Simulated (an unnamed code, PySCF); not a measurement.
The cost of calculations on C5H2ClF3

C5H2ClF3 (SMILES FC(F)(F)C=C1C=C1Cl) has 11 atoms, and is taken here as neutral and with spin multiplicity 1. A run at the CCSD(T)/def2-SVP level (140 basis functions) took 44 s in the unnamed code, on 4 threads of an Arm Neoverse V1.

Neighbour distances: C–Cl 1.66 Å, C–F 1.34 to 1.35 Å, C–C 1.32 to 1.49 Å, C–H 1.06 to 1.08 Å. NMR calculations, computed with PySCF 2.14.0 (with in-house routines). Settings: density fitting. Each one ran with 1 thread of an Arm Neoverse V2.

Method     Basis                         Mean C shielding (ppm)  Mean H shielding (ppm)  HOMO–LUMO gap (eV)  Notes
LDA        ANO-RCC-VDZP (140 functions)  64.0                    24.84                   3.60                also field gradients and a triplet excitation
CAM-B3LYP  pcSseg-1 (170 functions)      56.7                    25.44                   8.40                continuum solvent, tetrahydrofuran
PBE0       pcSseg-1 (170 functions)      61.6                    25.62                   5.75                also field gradients

No ratio to LDA/ANO-RCC-VDZP is drawn for CAM-B3LYP/pcSseg-1 or PBE0/pcSseg-1, since the runs differ in settings.

Another geometry was used too. Neighbour distances: C–Cl 1.67 Å, C–F 1.34 Å, C–C 1.32 to 1.48 Å, C–H 1.09 Å. Single points, run with the unnamed code. Hardware for each run: 4 threads of an Arm Neoverse V1.

Method   Basis                       Energy (hartree)  Correlation energy (hartree)  Wall time  Notes
MP2      def2-TZVPP (318 functions)  −950.11945        −1.69002                      9.6 s      13 frozen orbitals
CCSD(T)  def2-SVP (140 functions)    −949.07714        −1.39436                      44 s       13 frozen orbitals

No cost ratio is given, since the runs differ in settings.

Neighbour distances: C–Cl 1.66 Å, C–F 1.34 to 1.35 Å, C–C 1.32 to 1.49 Å, C–H 1.06 to 1.08 Å. Single point, run with the unnamed code. Settings: def2-SVP (140 functions); no search from other starts. r²SCAN-D4 took 2.4 s on 4 threads of an Arm Neoverse V1. Result: energy −950.58249 hartree.

The CCSD(T)/def2-SVP run was launched with:
    dft run input.yaml --threads 4 --pin off --max-ram 7830MiB --events-out events.jsonl --progress --plain --runs-dir runs

Each time is the wall time of a single run on a shared host, where other jobs can slow it. The times of the unnamed code are those of a development build of December 2026. Unless noted, its times include a search for a lower state from other starts. The results hold for the settings shown, and need not be converged.
